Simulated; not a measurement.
# PbO4 at 2 levels of theory: results, times and hardware

PbO4 has 5 atoms, and is taken here with a charge of +1 and with spin multiplicity 2. A run at the PBE0-D4/def2-TZVP level (174 basis functions) took 9.0 s, on 4 threads of an Arm Neoverse V2, building on an earlier run. Every run below took under ten seconds.

Neighbour distances: Pb–O 2.30 Å, O–O 1.26 Å. Single points, run with an electronic-structure code. Settings: def2-TZVP (174 functions); unrestricted; no search from other starts; core potential; started from an earlier run. Each one ran with 4 threads of an Arm Neoverse V2.

| Method | Energy (hartree) | Wall time |
| --- | --- | --- |
| PBE-D4 | −493.17914 | 2.6 s |
| PBE0-D4 | −493.07084 | 9.0 s |

No cost ratio is given, because of a start from an earlier run. ⟨S²⟩ of the unrestricted determinant reaches 0.93, against 0.75 for a pure spin state.

The PBE0-D4 run was launched with `dft run in.yaml --threads 4 --pin off --events-out ev --progress --plain --max-ram 4787MiB`.

Each time is the wall time of a single run on a host shared with other jobs, which makes it rough. The times of the program are those of a development build of December 2026. Results belong to these settings; their convergence is not shown here.
